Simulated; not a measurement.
# Timings for C2H8GeO2S: PBE, CCSD(T) and more

C2H8GeO2S (SMILES C[O][GeH]([SH])[O]C) has 14 atoms, and is taken here as neutral and with spin multiplicity 1. A run at the CCSD(T)/def2-TZVPP level (326 basis functions) took 15 s, on one NVIDIA H100 GPU and 2 threads of an AMD EPYC 7R13 (Zen 3). Every run below took under a minute.

Neighbour distances include: Ge–S 2.21 Å, Ge–O 1.77 Å, C–O 1.41 Å, Ge–H 1.53 Å. Single points, computed with an electronic-structure code. Each one ran with one NVIDIA H100 GPU and 2 threads of an AMD EPYC 7R13 (Zen 3).

| Method | Basis | Energy (hartree) | Correlation energy (hartree) | HOMO–LUMO gap (eV) | Dipole (D) | Wall time | Notes |
| --- | --- | --- | --- | --- | --- | --- | --- |
| PBE-D4 | def2-TZVPP (326 functions) | −2706.08112 | – | 5.49 | 1.31 | 8.5 s | also forces |
| r²SCAN-D4 | def2-TZVPP (326 functions) | −2706.67602 | – | 6.09 | 1.36 | 7.5 s | also forces |
| B3LYP-D4 | def2-TZVPP (326 functions) | −2706.91963 | – | 7.25 | 1.30 | 12 s | also forces |
| PBE0-D4 | def2-TZVPP (326 functions) | −2706.17991 | – | 7.82 | – | 7.5 s |  |
| ωB97X-V | def2-TZVPP (326 functions) | −2706.51057 | – | 12.42 | – | 12 s |  |
| B2PLYP | def2-TZVPP (326 functions) | −2706.16412 | – | – | – | 11 s | 18 frozen orbitals |
| MP2 | def2-QZVPP (627 functions) | −2704.84474 | −1.59656 | – | – | 12 s | 18 frozen orbitals |
| CCSD(T) | def2-TZVPP (326 functions) | −2704.53663 | −1.35282 | – | – | 15 s | 18 frozen orbitals |

No ratio to PBE-D4/def2-TZVPP is drawn for the higher levels, because of different settings or a GPU on a shared host.

The CCSD(T)/def2-TZVPP run was launched with `dft run in.yaml --threads 2 --pin off --events-out ev --progress --plain --max-ram 32768MiB --backend cuda --devices 0, --max-vram 18GiB`.

Each time is the wall time of a single run on a shared host, where other jobs can slow it. Other jobs may have used the GPU too. The program was a development build of December 2026, and later builds may differ in speed. Unless noted, its times include a search for a lower state from other starts. Results belong to these settings; their convergence is not shown here.
